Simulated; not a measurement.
# Timings for ScSiS: PBE and r²SCAN

The system is a crystal of composition ScSiS. A run at the r²SCAN level (6 atoms, 12×12×4 k mesh) took 9.2 s, on 1 thread of an AMD EPYC 9R45 (Zen 5). Every run below took under ten seconds.

Starting cell: 6 atoms, space group P-3m1, edges of 4.412, 4.412 and 7.021 Å, angles of 90°, 90° and 120°, 19.73 Å³ per atom. Relaxation of cell and atoms, run with an electronic-structure code. Settings: plane waves to 420 eV with PAW; a 4×4×3 k mesh; no spin polarisation. PBE took 5.8 s on 1 thread of an AMD EPYC 9R45 (Zen 5). Result: relaxed volume 22.56 Å³/atom, no gap.

Another cell: 6 atoms, space group P-3m1, edges of 3.739, 3.739 and 11.402 Å, angles of 90°, 90° and 120°, 23.01 Å³ per atom. Single point with forces and stress, run with an electronic-structure code. Settings: plane waves to 500 eV with PAW; a 12×12×4 k mesh; no spin polarisation. r²SCAN took 9.2 s on 1 thread of an AMD EPYC 9R45 (Zen 5). Result: no gap, pressure −0.5 GPa, largest force 0.190 eV/Å.

The r²SCAN run was launched with `dft run input.yaml --threads 1 --pin off --max-ram 2560MiB --backend cpu --events-out ev --progress --plain --runs-dir out`.

Each time is the wall time of a single run on a shared host, where other jobs can slow it. The times of the program are those of a development build of December 2026. The results hold for the settings shown, and need not be converged.
